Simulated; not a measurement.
# CH2ClGeSi at 2 levels of theory: results, times and hardware

CH2ClGeSi (SMILES Cl[Si]1=[Ge+][CH2]1) has 6 atoms, and is taken here with a charge of +1 and with spin multiplicity 1. A run at the r²SCAN-D4/def2-SVP level (92 basis functions) finished in 1.9 s, on 2 threads of an Arm Neoverse V2. Every run below took under ten seconds.

Neighbour distances include: Ge–Si 2.57 Å, Ge–C 2.03 Å, Si–Cl 1.98 Å, Si–C 1.94 Å. Single points, computed with an electronic-structure code. Hardware for each run: 2 threads of an Arm Neoverse V2.

| Method | Basis | Energy (hartree) | HOMO–LUMO gap (eV) | Wall time | Notes |
| --- | --- | --- | --- | --- | --- |
| r²SCAN-D4 | def2-SVP (92 functions) | −2865.07489 | 1.17 | 1.9 s | no search from other starts |
| HF | STO-3G (43 functions) | −2830.27544 | – | 0.26 s |  |

No cost ratio is given, since the runs differ in settings.

The r²SCAN-D4/def2-SVP run was launched with `dft run input.yaml --threads 2 --pin off --max-ram 4350MiB --events-out events.jsonl --progress --plain --runs-dir runs`.

Each time is the wall time of a single run on a shared host, where other jobs can slow it. The times of the program are those of a development build of December 2026. Unless noted, its times include a search for a lower state from other starts. The results hold for the settings shown, and need not be converged.
